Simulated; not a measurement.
La2O3: results and run times by method

La2O3 has 5 atoms, and is taken here as neutral and with spin multiplicity 3, which need not be its ground state. A run at the MP2/def2-TZVP level (173 basis functions) finished in 4.6 s, on 4 threads of an Arm Neoverse V2, building on an earlier run. Every run below took under a minute.

Neighbour distances: La–La 3.23 Å, La–O 2.19 to 2.28 Å. Single points, run with an electronic-structure code. Settings: def2-TZVP (173 functions); unrestricted; no search from other starts; core potential; started from an earlier run. Each run used 4 threads of an Arm Neoverse V2.

Method     Energy (hartree)  Correlation energy (hartree)  Wall time  Notes
PBE-D4     −288.91110        –                             4.7 s
r²SCAN-D4  −289.01238        –                             12 s
BHLYP-D4   −288.78593        –                             9.5 s
PBE0-D4    −288.83014        –                             6.0 s
ωB97X-V    −288.92747        –                             25 s
MP2        −288.24493        −1.14185                      4.6 s      3 frozen orbitals

No ratio to PBE-D4 is drawn for the higher levels, because of a start from an earlier run. ⟨S²⟩ of the unrestricted determinant reaches 2.15, against 2.00 for a pure spin state.

The MP2 run was launched with:
    dft run in.yaml --threads 4 --pin off --events-out ev --progress --plain --max-ram 4787MiB

Times are wall-clock times, each measured once on a shared host, where other jobs can slow it. The program was a development build of December 2026, and later builds may differ in speed. Results belong to these settings; their convergence is not shown here.
